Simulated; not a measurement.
# How long does r²SCAN take for CH2Cl3Ga?

CH2Cl3Ga has 7 atoms, and is taken here as neutral and with spin multiplicity 1. A run at the r²SCAN-D4/def2-SVP level (110 basis functions) needed 2.8 s, on 2 threads of an Arm Neoverse V2. Every run below took under ten seconds.

Neighbour distances include: Ga–Cl 2.61 to 2.70 Å, Ga–C 2.21 Å, C–Cl 1.81 to 1.82 Å, Cl–H 1.28 Å. Single points, computed with an electronic-structure code. Hardware for each run: 2 threads of an Arm Neoverse V2.
- r²SCAN-D4 (def2-SVP, 110 functions; no search from other starts): 2.8 s; energy −3343.89650 hartree, HOMO–LUMO gap 4.09 eV
- HF (STO-3G, 52 functions): 1.3 s; energy −3303.04566 hartree

No cost ratio is given, since the runs differ in settings.

The r²SCAN-D4/def2-SVP run was launched with `dft run input.yaml --threads 2 --pin off --max-ram 4350MiB --events-out events.jsonl --progress --plain --runs-dir runs`.

Times are wall-clock times, each measured once on a shared host, where other jobs can slow it. The program was a development build of December 2026, and later builds may differ in speed. Unless noted, its times include a search for a lower state from other starts. Results belong to these settings; their convergence is not shown here.
